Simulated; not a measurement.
# C4H4BClS at 3 levels of theory: results, times and hardware

C4H4BClS (SMILES SB1C=CC=C1Cl) has 11 atoms, and is taken here as neutral and with spin multiplicity 1. A run at the CCSD(T)/def2-SVP level (126 basis functions) finished in 16 s, on 2 threads of an Intel Xeon Platinum 8488C (Sapphire Rapids). Every run below took under a minute.

Neighbour distances include: C–Cl 1.73 Å, B–S 1.78 Å, C–C 1.35 to 1.50 Å, B–C 1.57 to 1.59 Å. Single points, computed with an electronic-structure code. Each one ran with 2 threads of an Intel Xeon Platinum 8488C (Sapphire Rapids).
- MP2 (def2-TZVPP, 295 functions; 15 frozen orbitals): 12 s; energy −1036.66955 hartree, correlation energy −1.07818 hartree
- CCSD(T) (def2-SVP, 126 functions; 15 frozen orbitals): 16 s; energy −1036.05428 hartree, correlation energy −0.95243 hartree

No cost ratio is given, since the runs differ in settings.

Another geometry was used too. Neighbour distances include: C–Cl 1.72 Å, B–S 1.75 Å, C–C 1.34 to 1.47 Å, B–C 1.56 to 1.58 Å. Single point, computed with an electronic-structure code. Settings: def2-SVP (126 functions); no search from other starts. r²SCAN-D4 took 1.9 s on 2 threads of an Intel Xeon Platinum 8488C (Sapphire Rapids). Result: energy −1037.50041 hartree, HOMO–LUMO gap 1.97 eV.

The CCSD(T)/def2-SVP run was launched with `dft run input.yaml --threads 2 --pin off --max-ram 5220MiB --events-out events.jsonl --progress --plain --runs-dir runs`.

Times are wall-clock times, each measured once on a host shared with other jobs, which makes it rough. The program was a development build of December 2026, and later builds may differ in speed. Unless noted, its times include a search for a lower state from other starts. The results hold for the settings shown, and need not be converged.
